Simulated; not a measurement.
# What r²SCAN and CCSD(T) cost for C2H6O3SSi

C2H6O3SSi (SMILES O=S1(=O)CC[SiH2]O1) has 13 atoms, and is taken here as neutral and with spin multiplicity 1. A run at the CCSD(T)/def2-SVP level (136 basis functions) took 17 s, on 4 threads of an Arm Neoverse V2.

Neighbour distances include: S–O 1.45 to 1.65 Å, C–S 1.82 Å, Si–O 1.71 Å, Si–C 1.90 Å. Single points, computed with an electronic-structure code. Hardware for each run: 4 threads of an Arm Neoverse V2.
- MP2 (def2-TZVPP, 323 functions; 15 frozen orbitals): 6.3 s; energy −991.80607 hartree, correlation energy −1.35854 hartree
- CCSD(T) (def2-SVP, 136 functions; 15 frozen orbitals): 17 s; energy −990.91903 hartree, correlation energy −1.14995 hartree

No cost ratio is given, since the runs differ in settings.

Another geometry was used too. Neighbour distances include: S–O 1.42 to 1.60 Å, C–S 1.81 Å, Si–O 1.64 Å, Si–C 1.91 Å. Single point, computed with an electronic-structure code. Settings: def2-SVP (136 functions); no search from other starts. r²SCAN-D4 took 1.6 s on 4 threads of an Arm Neoverse V2. Result: energy −992.49613 hartree.

The CCSD(T)/def2-SVP run was launched with `dft run input.yaml --threads 4 --pin off --max-ram 7830MiB --events-out events.jsonl --progress --plain --runs-dir runs`.

Times are wall-clock times, each measured once on a shared host, where other jobs can slow it. The times of the program are those of a development build of December 2026. Unless noted, its times include a search for a lower state from other starts. Results belong to these settings; their convergence is not shown here.
